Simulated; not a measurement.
# The cost of calculations on ErY3Fe8

The system is a crystal of composition ErY3Fe8. A run at the r²SCAN level (12 atoms, 6×6×4 k mesh) needed 3.1 min, on 8 threads of an Intel Xeon Platinum 8375C (Ice Lake). Every run below took under five minutes.

Cell: 12 atoms, space group R3m, edges of 5.180, 5.180 and 8.973 Å, angles of 73.2°, 73.2° and 60°, 16.39 Å³ per atom. Single points with forces, stress and populations, computed with an electronic-structure code. Settings: a 6×6×4 k mesh; spin-polarised. Each one ran with 8 threads of an Intel Xeon Platinum 8375C (Ice Lake).

| Method | Basis | Gap (eV) | Pressure (GPa) | Net moment (μB) | Wall time | Notes |
| --- | --- | --- | --- | --- | --- | --- |
| PBE+U | PAW, 420 eV | none | −2.8 | 16.61 | 1.8 min | U = 6 eV on Er |
| PBEsol+U | PAW, 420 eV | none | −8.6 | 16.65 | 2.7 min | U = 6 eV on Er |
| r²SCAN | PAW, 500 eV | none | 0.4 | 18.16 | 3.1 min |  |

No ratio to PBE+U is drawn for r²SCAN, since the runs differ in settings.

The r²SCAN run was launched with `dft run input.yaml --threads 8 --pin off --max-ram 20480MiB --backend cpu --events-out ev --progress --plain --runs-dir out`.

Each time is the wall time of a single run on a host shared with other jobs, which makes it rough. The times of the program are those of a development build of December 2026. Some runs may not have reached the lowest state. Results belong to these settings; their convergence is not shown here.
